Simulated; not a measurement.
# Timings for Zr4P4: PBE, MP2 and more

Zr4P4 has 8 atoms, and is taken here as neutral and with spin multiplicity 1. A run at the MP2/def2-TZVP level (308 basis functions) took 2.0 min, on 4 threads of an Intel Xeon at 2.5 GHz, building on an earlier run. Every run below took under ten minutes.

Neighbour distances: Zr–Zr 2.94 to 3.19 Å, Zr–P 2.36 to 2.64 Å. Single points, run with an electronic-structure code. Settings: no search from other starts. Each one ran with 4 threads of an Intel Xeon at 2.5 GHz.

| Method | Basis | Energy (hartree) | Correlation energy (hartree) | HOMO–LUMO gap (eV) | Dipole (D) | Wall time | Notes |
| --- | --- | --- | --- | --- | --- | --- | --- |
| PBE-D4 | def2-TZVP (308 functions) | −1553.27123 | – | 0.63 | 0.07 | 21 s | core potential; started from an earlier run; also forces |
| r²SCAN-D4 | def2-TZVP (308 functions) | −1553.77757 | – | 0.63 | – | 35 s | core potential; started from an earlier run |
| HF | STO-3G (144 functions) | −15360.75818 | – | 5.72 | – | 16 s |  |
| PBE0-D4 | def2-TZVP (308 functions) | −1553.22327 | – | 1.58 | – | 46 s | core potential; started from an earlier run |
| ωB97X-V | def2-TZVP (308 functions) | −1553.31699 | – | 4.39 | – | 5.6 min | core potential; started from an earlier run |
| MP2 | def2-TZVP (308 functions) | −1551.04204 | −1.99434 | – | – | 2.0 min | 20 frozen orbitals; core potential; started from an earlier run |

No ratio to PBE-D4/def2-TZVP is drawn for the higher levels, since the runs differ in settings.

The MP2/def2-TZVP run was launched with `dft run in.yaml --threads 4 --pin off --events-out ev --progress --plain --max-ram 6963MiB`.

Each time is the wall time of a single run on a shared host, where other jobs can slow it. The program was a development build of December 2026, and later builds may differ in speed. The results hold for the settings shown, and need not be converged.
